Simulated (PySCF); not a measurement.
# What OLYP and PBE0 cost for C5H11ClSi

C5H11ClSi (SMILES CC(C)[SiH2]C=CCl) has 18 atoms, and is taken here as neutral and with spin multiplicity 1. An NMR calculation at the PBE0/pcSseg-1 level (188 basis functions) needed 43 s in PySCF, on 1 thread of an Intel Xeon Platinum 8259CL (Cascade Lake).

Neighbour distances include: C–Cl 1.72 Å, Si–C 1.89 to 1.91 Å, C–C 1.32 to 1.53 Å, Si–H 1.47 Å. NMR calculations, computed with PySCF 2.14.0 (with in-house routines). Settings: density fitting. Each run used 1 thread of an Intel Xeon Platinum 8259CL (Cascade Lake).
- OLYP (6-31G*, 128 functions; also field gradients and a triplet excitation): 40 s; mean C shielding 131.7 ppm, mean H shielding 29.73 ppm, HOMO–LUMO gap 4.82 eV
- PW91 (cc-pVDZ, 161 functions; continuum solvent, acetone): 39 s; mean C shielding 129.4 ppm, mean H shielding 28.85 ppm, HOMO–LUMO gap 4.74 eV
- PBE0 (pcSseg-1, 188 functions; also field gradients): 43 s; mean C shielding 118.8 ppm, mean H shielding 28.98 ppm, HOMO–LUMO gap 6.76 eV

No ratio to OLYP/6-31G* is drawn for PBE0/pcSseg-1, since the runs differ in settings.

Each time is the wall time of a single run on a host shared with other jobs, which makes it rough. Results belong to these settings; their convergence is not shown here.
